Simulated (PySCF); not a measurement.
# Timings for C7H7N: X3LYP and PBE0

C7H7N (SMILES CC#CC#CC=NC) has 15 atoms, and is taken here as neutral and with spin multiplicity 1. An NMR calculation at the PBE0/pcSseg-1 level (171 basis functions) needed 19 s in PySCF, on 1 thread of an Arm Neoverse V1.

Neighbour distances: C–N 1.26 to 1.42 Å, C–C 1.21 to 1.44 Å, C–H 1.09 to 1.11 Å. NMR calculations with field gradients, computed with PySCF 2.14.0 (with in-house routines). Settings: density fitting. Each one ran with 1 thread of an Arm Neoverse V1.
- PBE0 (pcSseg-1, 171 functions): 19 s; mean C shielding 111.0 ppm, mean H shielding 28.01 ppm, HOMO–LUMO gap 5.28 eV
- X3LYP (6-31G*, 126 functions): 12 s; mean C shielding 125.7 ppm, mean H shielding 29.01 ppm, HOMO–LUMO gap 5.04 eV

No ratio is drawn from the two times, since the runs differ in settings.

Each time is the wall time of a single run on a host shared with other jobs, which makes it rough. The results hold for the settings shown, and need not be converged.
